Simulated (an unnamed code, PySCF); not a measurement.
# Timings for C4H9NOSi2: r²SCAN, CCSD(T) and more

C4H9NOSi2 (SMILES N#CC1C[SiH](O[SiH3])C1) has 17 atoms, and is taken here as neutral and with spin multiplicity 1. A run at the CCSD(T)/def2-SVP level (165 basis functions) finished in 59 s in the unnamed code, on 4 threads of an Arm Neoverse V1.

Neighbour distances include: Si–O 1.65 to 1.66 Å, Si–C 1.89 Å, C–N 1.16 Å, C–C 1.46 to 1.56 Å. Single points, run with the unnamed code. Hardware for each run: 4 threads of an Arm Neoverse V1.
- MP2 (def2-TZVPP, 396 functions; 16 frozen orbitals): 15 s; energy −865.41499 hartree, correlation energy −1.31458 hartree
- CCSD(T) (def2-SVP, 165 functions; 16 frozen orbitals): 59 s; energy −864.72664 hartree, correlation energy −1.17208 hartree

No cost ratio is given, since the runs differ in settings.

Another geometry was used too. Neighbour distances include: Si–O 1.61 to 1.63 Å, Si–C 1.91 Å, C–N 1.14 Å, C–C 1.43 to 1.55 Å. TDDFT calculation with polarisability, run with PySCF 2.14.0 (with in-house routines). Settings: def2-SVPD (243 functions); density fitting; PBE0 (6 singlets and 2 triplets). Result: lowest singlet excitation 6.78 eV, HOMO–LUMO gap 7.95 eV.

Neighbour distances include: Si–O 1.61 to 1.63 Å, Si–C 1.91 Å, C–N 1.14 Å, C–C 1.43 to 1.55 Å. Single point, computed with the unnamed code. Settings: def2-SVP (165 functions); no search from other starts. r²SCAN-D4 took 2.8 s on 4 threads of an Arm Neoverse V1. Result: energy −866.22704 hartree.

The CCSD(T)/def2-SVP run was launched with `dft run input.yaml --threads 4 --pin off --max-ram 7830MiB --events-out events.jsonl --progress --plain --runs-dir runs`.

Times are wall-clock times, each measured once on a host shared with other jobs, which makes it rough. The unnamed code was a development build of December 2026, and later builds may differ in speed. Unless noted, its times include a search for a lower state from other starts. Results belong to these settings; their convergence is not shown here.
